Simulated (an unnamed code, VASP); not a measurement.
# Timings for Rh10: r²SCAN

The system is an interface cell of composition Rh10. A relaxation of the atoms and part of the cell at the r²SCAN level (10 atoms, 10×10×6 k mesh) needed 4.3 min in the unnamed code, on 4 threads of an AMD EPYC 9R45 (Zen 5).

Starting cell: 10 atoms, edges of 3.800, 4.654 and 10.679 Å, angles of 90°, 90° and 114.1°. Relaxation of the atoms and part of the cell, computed with the unnamed code. Further output: fields on a grid. Settings: plane waves to 500 eV with PAW (an earlier set); a 10×10×6 k mesh; no spin polarisation. r²SCAN took 4.3 min on 4 threads of an AMD EPYC 9R45 (Zen 5). Result: no gap.

Another structure of this composition: 10 atoms, edges of 2.708, 4.691 and 11.785 Å, angles of 90°, 90° and 106.8°. Single point with forces, stress and fields on a grid, computed with VASP 6.6.1. Settings: plane waves to 400 eV with PAW (Rh_pv); a 14×14×5 k mesh; no spin polarisation; PBE. Result: no gap.

The r²SCAN run was launched with `dft run input.yaml --threads 4 --pin off --max-ram 10240MiB --backend cpu --events-out ev --progress --plain --runs-dir out`.

Times are wall-clock times, each measured once on a shared host, where other jobs can slow it. The unnamed code was a development build of December 2026, and later builds may differ in speed. The results hold for the settings shown, and need not be converged.
